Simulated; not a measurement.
# The cost of calculations on CHGaO

CHGaO has 4 atoms, and is taken here with a charge of +1 and with spin multiplicity 2. A run at the CCSDT(Q)/cc-pVDZ level (60 basis functions) took 2.9 min, on 1 thread of an Arm Neoverse V1.

Neighbour distances: Ga–C 2.01 Å, C–O 1.28 Å, O–H 0.98 Å. Single points, computed with an electronic-structure code. Settings: cc-pVDZ (60 functions). Each one ran with 1 thread of an Arm Neoverse V1.

| Method | Energy (hartree) | Correlation energy (hartree) | Wall time | Notes |
| --- | --- | --- | --- | --- |
| BLYP | −2038.43758 | – | 4.0 s | unrestricted |
| PBE | −2037.95955 | – | 4.0 s | unrestricted |
| r²SCAN | −2038.29647 | – | 8.5 s | unrestricted |
| HF | −2036.19818 | – | 4.9 s | unrestricted |
| B3LYP | −2038.42729 | – | 4.3 s | unrestricted |
| PBE0 | −2037.99333 | – | 4.6 s | unrestricted |
| ωB97M-V | −2038.24045 | – | 18 s | unrestricted |
| B2PLYP | −2037.85981 | – | 6.0 s | 16 frozen orbitals; unrestricted |
| MP2 | −2036.52563 | −0.32745 | 3.3 s | 11 frozen orbitals; unrestricted |
| RPA@PBE | −2036.68524 | −0.53013 | 8.0 s | 16 frozen orbitals; unrestricted |
| MRCISD+Q(9,9) | −2036.55033 | – | 42 s | frozen core; restricted open-shell |
| CCSD(T) | −2036.55100 | −0.35282 | 13 s | 16 frozen orbitals; unrestricted |
| CCSDT(Q) | −2036.55315 | −0.35496 | 2.9 min | 16 frozen orbitals; unrestricted |

No ratio to PBE is drawn for the higher levels, because of different settings or searches for a lower state. CCSDT(Q) lies 2.15 millihartree below CCSD(T).

The CCSDT(Q) run was launched with `dft run in.yaml --threads 1 --pin off --events-out ev --progress --plain --max-ram 2393MiB`.

Times are wall-clock times, each measured once on a shared host, where other jobs can slow it. The times of the program are those of a development build of December 2026. Unless noted, its times include a search for a lower state from other starts. The results hold for the settings shown, and need not be converged.
